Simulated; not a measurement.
# IrHg3N2: results and run times by method

The system is a periodic cell of composition IrHg3N2. A run at the r²SCAN level (6 atoms, 6×6×6 k mesh) needed 3.9 min, on 1 thread of an Arm Neoverse V1.

Cell: 6 atoms, edges of 5.466, 5.466 and 4.934 Å, angles of 90°, 90° and 90.2°, 24.57 Å³ per atom. Single points with forces, stress, bands on a path, DOS, Bader charges and populations, computed with an electronic-structure code. Settings: a 6×6×6 k mesh; no spin polarisation. Hardware for each run: 1 thread of an Arm Neoverse V1.

| Method | Basis | Gap (eV) | Pressure (GPa) | Largest force (eV/Å) | Wall time | Notes |
| --- | --- | --- | --- | --- | --- | --- |
| PBE | PAW, 420 eV | none | 0.0 | 0.005 | 2.6 min | also fields on a grid |
| r²SCAN | PAW, 500 eV | none | −2.4 | 0.802 | 3.9 min |  |

No ratio is drawn from the two times, since the runs differ in settings.

The r²SCAN run was launched with `dft run input.yaml --threads 1 --pin off --max-ram 2560MiB --backend cpu --events-out ev --progress --plain --runs-dir out`.

Each time is the wall time of a single run on a host shared with other jobs, which makes it rough. The program was a development build of December 2026, and later builds may differ in speed. Results belong to these settings; their convergence is not shown here.
